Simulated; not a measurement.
Timings for C3H6N2Si: r²SCAN, CCSD(T) and more

C3H6N2Si (SMILES [SiH3]c1cc[nH]n1) has 12 atoms, and is taken here as neutral and with spin multiplicity 1. A run at the CCSD(T)/def2-SVP level (118 basis functions) took 6.0 s, on 2 threads of an Intel Xeon 6975P-C (Granite Rapids). Every run below took under ten seconds.

Neighbour distances include: Si–C 1.87 Å, N–N 1.32 Å, C–N 1.34 to 1.35 Å, C–C 1.38 to 1.42 Å. Single points, computed with an electronic-structure code. Each run used 2 threads of an Intel Xeon 6975P-C (Granite Rapids).

Method   Basis                       Energy (hartree)  Correlation energy (hartree)  Wall time  Notes
MP2      def2-TZVPP (281 functions)  −515.99723        −1.00886                      6.0 s      10 frozen orbitals
CCSD(T)  def2-SVP (118 functions)    −515.53115        −0.89938                      6.0 s      10 frozen orbitals

No cost ratio is given, since the runs differ in settings.

Another geometry was used too. Neighbour distances include: Si–C 1.87 Å, N–N 1.33 Å, C–N 1.33 to 1.35 Å, C–C 1.37 to 1.41 Å. Single point, run with an electronic-structure code. Settings: def2-SVP (118 functions); no search from other starts. r²SCAN-D4 took 1.5 s on 2 threads of an Intel Xeon 6975P-C (Granite Rapids). Result: energy −516.48368 hartree, HOMO–LUMO gap 5.80 eV.

The CCSD(T)/def2-SVP run was launched with:
    dft run input.yaml --threads 2 --pin off --max-ram 5220MiB --events-out events.jsonl --progress --plain --runs-dir runs

Times are wall-clock times, each measured once on a shared host, where other jobs can slow it. The program was a development build of December 2026, and later builds may differ in speed. Unless noted, its times include a search for a lower state from other starts. The results hold for the settings shown, and need not be converged.
